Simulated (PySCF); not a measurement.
# As3PS3 at 2 levels of theory: results, times and hardware

As3PS3 has 7 atoms, and is taken here as neutral and with spin multiplicity 1. An NMR calculation at the PBE0/pcSseg-1 level (219 basis functions) took 96 s in PySCF, on 1 thread of an Intel Xeon Platinum 8259CL (Cascade Lake). Every run below took under five minutes.

Neighbour distances: As–As 2.47 to 2.48 Å, As–S 2.24 Å, P–S 2.11 Å. NMR calculations, run with PySCF 2.14.0 (with in-house routines). Settings: pcSseg-1 (219 functions); density fitting. Each one ran with 1 thread of an Intel Xeon Platinum 8259CL (Cascade Lake).

| Method | HOMO–LUMO gap (eV) | Wall time | Notes |
| --- | --- | --- | --- |
| PBE0 | 4.89 | 96 s | also field gradients, a triplet excitation and fields on a grid |
| ωB97X-D | 8.19 | 84 s |  |

No ratio is drawn from the two times, since the runs differ in settings.

Each time is the wall time of a single run on a host shared with other jobs, which makes it rough. The results hold for the settings shown, and need not be converged.
